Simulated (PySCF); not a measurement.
C12H27OP: results and run times by method

C12H27OP (SMILES CCCCCC[PH](=O)CCCCCC) has 41 atoms, and is taken here as neutral and with spin multiplicity 1. An NMR calculation at the PBE0/pcSseg-2 level (889 basis functions) needed 2.1 min in PySCF, on 2 threads of an Arm Neoverse V1.

Neighbour distances include: P–O 1.50 Å, C–P 1.82 Å, C–C 1.52 to 1.53 Å, P–H 1.43 Å. NMR calculations, computed with PySCF 2.14.0 (with in-house routines). Settings: pcSseg-2 (889 functions); density fitting. Each run used 2 threads of an Arm Neoverse V1.

Method  Mean C shielding (ppm)  Mean H shielding (ppm)  HOMO–LUMO gap (eV)  Wall time
KT3     150.8                   29.73                   5.50                66 s
PBE0    154.8                   29.68                   7.60                2.1 min

No ratio is drawn from the two times, since the runs differ in settings.

Times are wall-clock times, each measured once on a shared host, where other jobs can slow it. Results belong to these settings; their convergence is not shown here.
